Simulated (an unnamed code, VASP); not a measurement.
# What HSE06 cost for La2CN3Cl

The system is a crystal of composition La2CN3Cl. A run at the HSE06 level (14 atoms, 2×2×4 k mesh) needed 5.1 min in the unnamed code, on 4 threads of an Intel Xeon Platinum 8375C (Ice Lake).

Cell: 14 atoms, space group Cmmm, edges of 8.269, 8.269 and 3.946 Å, angles of 90°, 90° and 108.8°, 18.25 Å³ per atom. Single points with forces, stress, DOS, Bader charges, populations and fields on a grid, computed with the unnamed code. Settings: no spin polarisation. Hardware for each run: 4 threads of an Intel Xeon Platinum 8375C (Ice Lake).
- r²SCAN (plane waves to 500 eV with PAW (an earlier set); 4×4×8 mesh; also bands on a path): 77 s; gap 2.11 eV, pressure 0.0 GPa, largest force 0.003 eV/Å
- HSE06 (plane waves to 420 eV with PAW (an earlier set); 2×2×4 mesh; also bands on a path): 5.1 min; gap 2.74 eV, pressure −0.8 GPa, largest force 0.354 eV/Å
- PBE0 (plane waves to 420 eV with PAW (an earlier set); 2×2×4 mesh): 2.6 min; gap 3.45 eV, pressure −0.8 GPa, largest force 0.382 eV/Å

No ratio to r²SCAN is drawn for HSE06 or PBE0, since the runs differ in settings.

Starting cell: 14 atoms, space group Cmmm, edges of 8.249, 8.249 and 3.957 Å, angles of 90°, 90° and 108.5°, 18.23 Å³ per atom. Relaxation of cell and atoms, run with the unnamed code. Settings: plane waves to 500 eV with PAW (an earlier set); a 4×4×6 k mesh; no spin polarisation. r²SCAN took 97 s on 4 threads of an Intel Xeon Platinum 8375C (Ice Lake). Result: relaxed volume 18.25 Å³/atom, gap 2.11 eV.

The cell is the same as at the start just above. Single point with forces, stress and field gradients, computed with VASP 6.6.1. Settings: plane waves to 520 eV with PAW (C, Cl, La, N); a 4×4×7 k mesh; no spin polarisation; PBE+U (U = 1 eV on La). Result: gap 1.93 eV, pressure 1.1 GPa, largest force 0.108 eV/Å.

The HSE06 run was launched with `dft run input.yaml --threads 4 --pin off --max-ram 10240MiB --backend cpu --events-out ev --progress --plain --runs-dir out`.

Each time is the wall time of a single run on a host shared with other jobs, which makes it rough. The unnamed code was a development build of December 2026, and later builds may differ in speed. Gaps are read on the k mesh, which can miss the band edges. The results hold for the settings shown, and need not be converged.
